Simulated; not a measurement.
# How long does CCSD(T) take for WSCl4?

WSCl4 has 6 atoms, and is taken here with a charge of +1 and with spin multiplicity 2. A run at the CCSD(T)/def2-SVP level (122 basis functions) needed 77 s, on 4 threads of an Arm Neoverse V2, building on an earlier run. Every run below took under five minutes.

Neighbour distances: W–Cl 2.32 Å, W–S 2.12 Å. Single points, run with an electronic-structure code. Settings: unrestricted; no search from other starts; core potential. Each run used 4 threads of an Arm Neoverse V2.

| Method | Basis | Energy (hartree) | Correlation energy (hartree) | Wall time | Notes |
| --- | --- | --- | --- | --- | --- |
| PBE-D4 | def2-TZVP (225 functions) | −2305.19255 | – | 22 s | started from an earlier run |
| PBE0-D4 | def2-TZVP (225 functions) | −2305.26918 | – | 52 s |  |
| PBE-QIDH | def2-TZVP (225 functions) | −2304.69648 | – | 37 s | 25 frozen orbitals; started from an earlier run |
| CCSD(T) | def2-SVP (122 functions) | −2302.08770 | −1.09917 | 77 s | 25 frozen orbitals; started from an earlier run |

No ratio to PBE-D4/def2-TZVP is drawn for PBE0-D4/def2-TZVP, PBE-QIDH/def2-TZVP or CCSD(T)/def2-SVP, because of different settings or a start from an earlier run. ⟨S²⟩ of the unrestricted determinant reaches 1.21, against 0.75 for a pure spin state. The T1 diagnostic reaches 0.049, so coupled cluster is less dependable here than usual.

The CCSD(T)/def2-SVP run was launched with `dft run in.yaml --threads 4 --pin off --events-out ev --progress --plain --max-ram 4787MiB`.

Times are wall-clock times, each measured once on a host shared with other jobs, which makes it rough. The program was a development build of December 2026, and later builds may differ in speed. Results belong to these settings; their convergence is not shown here.
